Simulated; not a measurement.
# Ga2BHF: results and run times by method

Ga2BHF has 5 atoms, and is taken here with a charge of +1 and with spin multiplicity 1. A run at the CCSD(T)/def2-TZVP level (164 basis functions) needed 25 s, on 2 threads of an Intel Xeon 6975P-C (Granite Rapids).

Neighbour distances: Ga–B 2.24 Å, B–F 1.31 Å, B–H 1.21 Å. No bond of normal length joins GaBHF and Ga, which come within 3.08 Å. Single points, computed with an electronic-structure code. Hardware for each run: 2 threads of an Intel Xeon 6975P-C (Granite Rapids).

| Method | Basis | Energy (hartree) | Correlation energy (hartree) | HOMO–LUMO gap (eV) | Wall time | Notes |
| --- | --- | --- | --- | --- | --- | --- |
| PBE0 | def2-TZVPD (194 functions) | −3974.18940 | – | 3.00 | 3.9 s | also forces |
| CCSD(T) | def2-TZVP (164 functions) | −3971.82063 | −0.75283 | – | 25 s | 20 frozen orbitals |

No ratio is drawn from the two times, since the runs differ in settings.

Another geometry was used too. Neighbour distances: Ga–B 2.26 Å, B–F 1.39 Å, B–H 1.17 Å. No bond of normal length joins GaBHF and Ga, which come within 3.15 Å. Single point, run with an electronic-structure code. Settings: def2-SVP (97 functions); no search from other starts. r²SCAN-D4 took 0.89 s on 2 threads of an Intel Xeon 6975P-C (Granite Rapids). Result: energy −3974.07606 hartree, HOMO–LUMO gap 1.99 eV.

The CCSD(T)/def2-TZVP run was launched with `dft run input.yaml --threads 2 --pin off --max-ram 4350MiB --events-out events.jsonl --progress --plain --runs-dir runs`.

Each time is the wall time of a single run on a host shared with other jobs, which makes it rough. The program was a development build of December 2026, and later builds may differ in speed. Unless noted, its times include a search for a lower state from other starts. The results hold for the settings shown, and need not be converged.
